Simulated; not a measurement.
# The cost of calculations on Ca2N

The system is a crystal of composition Ca2N. A relaxation of cell and atoms at the r²SCAN level (3 atoms, 15×15×15 k mesh) needed 2.9 min, on 1 thread of an Intel Xeon Platinum 8259CL (Cascade Lake).

Starting cell: 3 atoms, space group R-3m, edges of 6.755 Å, angles of 30.9°, 24.09 Å³ per atom. Relaxations of cell and atoms, run with an electronic-structure code. Settings: a 15×15×15 k mesh; no spin polarisation.
- PBE (plane waves to 420 eV with PAW): 44 s on 1 thread of an Intel Xeon 6975P-C (Granite Rapids); relaxed volume 24.04 Å³/atom, no gap
- r²SCAN (plane waves to 500 eV with PAW): 2.9 min on 1 thread of an Intel Xeon Platinum 8259CL (Cascade Lake); relaxed volume 23.99 Å³/atom, no gap

No cost ratio is given, since the runs differ in hardware and settings.

The r²SCAN run was launched with `dft run input.yaml --threads 1 --pin off --max-ram 2560MiB --backend cpu --events-out ev --progress --plain --runs-dir out`.

Times are wall-clock times, each measured once on a host shared with other jobs, which makes it rough. The times of the program are those of a development build of December 2026. The results hold for the settings shown, and need not be converged.
